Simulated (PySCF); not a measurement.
# Timings for CH2NOSi: BLYP, B3LYP and more

CH2NOSi (SMILES [N-]=C=[SiH]O) has 6 atoms, and is taken here with a charge of −1 and with spin multiplicity 1. A run at the B3LYP/jun-cc-pV(T+d)Z level (193 basis functions) needed 7.4 s in PySCF, on 1 thread of an Arm Neoverse N1.

Neighbour distances include: Si–O 1.70 Å, Si–C 1.85 Å, C–N 1.17 Å, Si–H 1.53 Å. Single points, computed with PySCF 2.14.0 (with in-house routines). Settings: density fitting. Each one ran with 1 thread of an Arm Neoverse N1.
- BLYP-D3(BJ) (ma-def2-TZVP, 158 functions): 12 s; energy −458.89204 hartree, HOMO–LUMO gap 2.09 eV
- B3LYP (jun-cc-pV(T+d)Z, 193 functions): 7.4 s; energy −458.93771 hartree, HOMO–LUMO gap 3.30 eV
- PBE0-D3(BJ) (def2-SVP, 70 functions; continuum solvent, dimethylsulfoxide): 2.4 s; energy −458.36971 hartree, HOMO–LUMO gap 5.05 eV
- ωB97X-D3(BJ) (ma-def2-TZVP, 158 functions): 6.3 s; energy −458.97109 hartree, HOMO–LUMO gap 6.69 eV

On like hardware and at like settings, ωB97X-D3(BJ)/ma-def2-TZVP took about 0.54 times as long as BLYP-D3(BJ)/ma-def2-TZVP. A ratio under one can come from fewer iterations or a quieter host. No ratio to BLYP-D3(BJ)/ma-def2-TZVP is drawn for B3LYP/jun-cc-pV(T+d)Z or PBE0-D3(BJ)/def2-SVP, since the runs differ in settings. The highest filled level lies above zero in at least one run, where the extra charge is then held only by the finite basis.

Times are wall-clock times, each measured once on a host shared with other jobs, which makes it rough. The results hold for the settings shown, and need not be converged.
